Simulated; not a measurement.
# The cost of calculations on In3Ga13N16

The system is a periodic cell of composition In3Ga13N16. A run at the HSE06 level (192 atoms, 1×1×1 k mesh) took 4.6 min, on one NVIDIA GB300 GPU and 8 threads of an Arm Neoverse V2. Every run below took under five minutes.

Cell: 192 atoms, space group P1, edges of 12.979, 16.888 and 10.573 Å, angles of 90°, 12.07 Å³ per atom. Single point with forces, populations and analysis of states, computed with an electronic-structure code. Settings: plane waves to 420 eV with PAW; a 1×1×1 k mesh; no spin polarisation. HSE06 took 4.6 min on one NVIDIA GB300 GPU and 8 threads of an Arm Neoverse V2. Result: gap 2.51 eV, largest force 0.141 eV/Å.

Starting cell: 192 atoms, space group P1, edges of 13.000, 16.888 and 10.572 Å, angles of 90°, 12.09 Å³ per atom. Relaxation of the atoms and part of the cell, run with an electronic-structure code. Further output: populations. Settings: plane waves to 420 eV with PAW; a 1×1×1 shifted k mesh; no spin polarisation. PBEsol took 16 s on one NVIDIA GB300 GPU and 8 threads of an Arm Neoverse V2. Result: relaxed volume 12.07 Å³/atom, gap 3.13 eV.

The HSE06 run was launched with `dft run in.yaml --threads 8 --pin off --max-ram 118750MiB --runs-dir r --events-out ev --progress --plain --backend cuda --devices 0,`.

Each time is the wall time of a single run on a host shared with other jobs, which makes it rough. Other jobs may have used the GPU too. The program was a development build of December 2026, and later builds may differ in speed. Gaps are read on the k mesh, which can miss the band edges. Results belong to these settings; their convergence is not shown here.
